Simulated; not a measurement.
# What HF and r²SCAN cost for InSi2H5

InSi2H5 has 8 atoms, and is taken here as neutral and with spin multiplicity 1. A run at the r²SCAN-D4/def2-SVP level (87 basis functions) took 0.80 s, on 2 threads of an Intel Xeon 6975P-C (Granite Rapids). Every run below took under ten seconds.

Neighbour distances: In–Si 2.80 Å, Si–Si 2.30 Å, Si–H 1.50 to 1.57 Å. No bond of normal length joins InSi2H2, H, H and H, which come within 0.82 Å. Single points, computed with an electronic-structure code. Hardware for each run: 2 threads of an Intel Xeon 6975P-C (Granite Rapids).
- r²SCAN-D4 (def2-SVP, 87 functions; no search from other starts; core potential): 0.80 s; energy −771.78974 hartree, HOMO–LUMO gap 0.96 eV
- HF (STO-3G, 50 functions): 0.34 s; energy −6256.66768 hartree

No ratio is drawn from the two times, since the runs differ in settings.

The r²SCAN-D4/def2-SVP run was launched with `dft run input.yaml --threads 2 --pin off --max-ram 4350MiB --events-out events.jsonl --progress --plain --runs-dir runs`.

Each time is the wall time of a single run on a shared host, where other jobs can slow it. The program was a development build of December 2026, and later builds may differ in speed. Unless noted, its times include a search for a lower state from other starts. The results hold for the settings shown, and need not be converged.
